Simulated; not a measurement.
# TlGeCl3 at 3 levels of theory: results, times and hardware

The system is a crystal of composition TlGeCl3. A run at the HSE06 level (5 atoms, 4×4×4 k mesh) needed 2.8 min, on 4 threads of an Intel Xeon at 2.5 GHz (Skylake/Cascade Lake). Every run below took under five minutes.

Cell: 5 atoms, space group Pm-3m, edges of 5.206 Å, angles of 90°, 28.23 Å³ per atom. Single points with forces and stress, run with an electronic-structure code. Settings: a 4×4×4 k mesh; no spin polarisation.

| Method | Basis | Gap (eV) | Pressure (GPa) | Wall time | Hardware | Notes |
| --- | --- | --- | --- | --- | --- | --- |
| PBE | PAW, 420 eV | 0.72 | 1.2 | 0.88 s | 4 threads, Arm Neoverse V2 |  |
| r²SCAN | PAW, 500 eV | 0.83 | 0.0 | 4.4 s | 2 threads, Arm Neoverse V1 |  |
| HSE06 | PAW, 420 eV | 1.25 | 0.8 | 2.8 min | 4 threads, Intel Xeon at 2.5 GHz (Skylake/Cascade Lake) | also bands on a path |

No ratio to PBE is drawn for r²SCAN or HSE06, since the runs differ in hardware and settings. From PBE to HSE06 the gap goes from 0.72 to 1.25 eV.

The HSE06 run was launched with `dft run input.yaml --threads 4 --pin off --max-ram 4608MiB --backend cpu --events-out ev --progress --plain --runs-dir out`.

Each time is the wall time of a single run on a shared host, where other jobs can slow it. The program was a development build of December 2026, and later builds may differ in speed. Gaps are read on the k mesh, which can miss the band edges. Results belong to these settings; their convergence is not shown here.
